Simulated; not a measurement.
# C10H8Br2Ru at 3 levels of theory: results, times and hardware

C10H8Br2Ru has 21 atoms, and is taken here with a charge of +1 and with spin multiplicity 2. A run at the PBE0-D4/def2-SVP level (275 basis functions) took 56 s, on 4 threads of an Intel Xeon Platinum 8488C (Sapphire Rapids). Every run below took under five minutes.

Neighbour distances: Ru–C 2.15 to 2.18 Å, C–Br 1.89 Å, C–C 1.43 to 1.44 Å, C–H 1.09 Å. Single points, computed with an electronic-structure code. Settings: def2-SVP (275 functions); unrestricted; no search from other starts; core potential. Each one ran with 4 threads of an Intel Xeon Platinum 8488C (Sapphire Rapids).

| Method | Energy (hartree) | Wall time | Notes |
| --- | --- | --- | --- |
| PBE-D4 | −5626.76724 | 34 s | started from an earlier run |
| r²SCAN-D4 | −5627.77614 | 79 s | started from an earlier run |
| PBE0-D4 | −5626.93022 | 56 s |  |

No ratio to PBE-D4 is drawn for r²SCAN-D4 or PBE0-D4, because of different settings or a start from an earlier run.

The PBE0-D4 run was launched with `dft run in.yaml --threads 4 --pin off --events-out ev --progress --plain --max-ram 6963MiB`.

Each time is the wall time of a single run on a host shared with other jobs, which makes it rough. The program was a development build of December 2026, and later builds may differ in speed. The results hold for the settings shown, and need not be converged.
